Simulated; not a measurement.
# How long does PBE0 take for C4H15NOSi2?

C4H15NOSi2 has 23 atoms, and is taken here as neutral and with spin multiplicity 1. A geometry optimisation at the PBE0/STO-3G level (63 basis functions) took 4.3 min, on 1 thread of an Intel Xeon Platinum 8259CL (Cascade Lake).

Neighbour distances at the start include: Si–O 1.68 Å, Si–N 1.82 Å, Si–C 1.87 Å, C–N 1.47 Å. Geometry optimisation, computed with an electronic-structure code. Settings: STO-3G (63 functions). PBE0 took 4.3 min on 1 thread of an Intel Xeon Platinum 8259CL (Cascade Lake). Result: energy −859.60249 hartree, dipole 0.71 D.

Neighbour distances at the start include: Si–O 1.68 Å, Si–N 1.82 Å, Si–C 1.87 Å, C–N 1.47 Å. Geometry optimisation, run with an electronic-structure code. Settings: STO-3G (63 functions). B3LYP-D4 took 3.9 min on 1 thread of an Arm Neoverse V2. Result: energy −860.19110 hartree, dipole 1.22 D.

The PBE0 run was launched with `dft run input.yaml --threads 1 --pin off --max-ram 2048MiB --backend cpu --events-out ev --progress --plain --runs-dir out`.

Each time is the wall time of a single run on a host shared with other jobs, which makes it rough. The program was a development build of December 2026, and later builds may differ in speed. Unless noted, its times include a search for a lower state from other starts. The results hold for the settings shown, and need not be converged.
